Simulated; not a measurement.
# Timings for SiH3Se: r²SCAN, CCSD(T) and more

SiH3Se (SMILES [SiH3][Se]) has 5 atoms, and is taken here as neutral and with spin multiplicity 2. A run at the CCSD(T)/def2-TZVP level (103 basis functions) needed 64 s, on 1 thread of an Intel Xeon at 2.5 GHz (Skylake/Cascade Lake).

Neighbour distances: Si–Se 2.29 Å, Si–H 1.49 Å. Single points, run with an electronic-structure code. Settings: unrestricted. Each run used 1 thread of an Intel Xeon at 2.5 GHz (Skylake/Cascade Lake).
- PBE0 (def2-TZVPD, 127 functions; also forces): 50 s; energy −2692.43400 hartree, dipole 0.88 D
- CCSD(T) (def2-TZVP, 103 functions; 14 frozen orbitals): 64 s; energy −2690.94772 hartree, correlation energy −0.40460 hartree

No cost ratio is given, since the runs differ in settings.

Another geometry was used too. Neighbour distances: Si–Se 2.26 Å, Si–H 1.46 Å. Single point, run with an electronic-structure code. Settings: def2-SVP (65 functions); unrestricted; no search from other starts. r²SCAN-D4 took 23 s on 1 thread of an Intel Xeon at 2.5 GHz (Skylake/Cascade Lake). Result: energy −2692.41015 hartree.

The CCSD(T)/def2-TZVP run was launched with `dft run input.yaml --threads 1 --pin off --max-ram 2610MiB --events-out events.jsonl --progress --plain --runs-dir runs`.

Each time is the wall time of a single run on a shared host, where other jobs can slow it. The times of the program are those of a development build of December 2026. Unless noted, its times include a search for a lower state from other starts. Results belong to these settings; their convergence is not shown here.
